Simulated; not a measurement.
# How long does PBE0 take for CH2F2Ga?

CH2F2Ga (SMILES F[CH2][Ga+][F]) has 6 atoms, and is taken here with a charge of +1 and with spin multiplicity 3, which need not be its ground state. A run at the PBE0/def2-TZVPD level (189 basis functions) finished in 9.6 s, on 2 threads of an Arm Neoverse V1. Every run below took under ten seconds.

Neighbour distances: Ga–F 1.71 Å, Ga–C 2.05 Å, C–F 1.34 Å, C–H 1.09 Å. Single point, run with an electronic-structure code. Settings: def2-TZVPD (189 functions); unrestricted. PBE0 took 9.6 s on 2 threads of an Arm Neoverse V1. Result: energy −2163.00916 hartree.

Another geometry was used too. Neighbour distances: Ga–F 1.73 Å, Ga–C 2.26 Å, C–F 1.30 Å, C–H 1.10 Å. Single point, computed with an electronic-structure code. Settings: def2-SVP (84 functions); unrestricted; no search from other starts. r²SCAN-D4 took 3.6 s on 2 threads of an Arm Neoverse V1. Result: energy −2162.87146 hartree.

The PBE0/def2-TZVPD run was launched with `dft run input.yaml --threads 2 --pin off --max-ram 4350MiB --events-out events.jsonl --progress --plain --runs-dir runs`.

Times are wall-clock times, each measured once on a host shared with other jobs, which makes it rough. The program was a development build of December 2026, and later builds may differ in speed. Unless noted, its times include a search for a lower state from other starts. The results hold for the settings shown, and need not be converged.
